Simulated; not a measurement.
# Timings for NaHCl: CAM-B3LYP and CCSD(T)

NaHCl has 3 atoms, and is taken here with a charge of −1 and with spin multiplicity 1. A run at the CCSD(T)/def2-TZVPD level (84 basis functions) needed 19 s, on 1 thread of an Arm Neoverse V2. Every run below took under a minute.

Neighbour distances: Na–H 1.71 Å. No bond of normal length joins Cl and NaH, which come within 3.52 Å. Single point with forces, run with an electronic-structure code. Settings: def2-TZVPD (84 functions). CCSD(T) took 19 s on 1 thread of an Arm Neoverse V2. Result: energy −622.42095 hartree, correlation energy −0.43060 hartree.

Another geometry was used too. Neighbour distances: Na–H 2.11 Å. No bond of normal length joins NaH and Cl, which come within 3.47 Å. Single point with forces, run with an electronic-structure code. Settings: aug-cc-pVTZ (123 functions). CAM-B3LYP-D4 took 4.2 s on 1 thread of an Intel Xeon Platinum 8259CL (Cascade Lake). Result: energy −623.19444 hartree.

The CCSD(T)/def2-TZVPD run was launched with `dft run input.yaml --threads 1 --pin off --max-ram 2560MiB --backend cpu --events-out ev --progress --plain --runs-dir out`.

Times are wall-clock times, each measured once on a shared host, where other jobs can slow it. The program was a development build of December 2026, and later builds may differ in speed. Unless noted, its times include a search for a lower state from other starts. The results hold for the settings shown, and need not be converged.
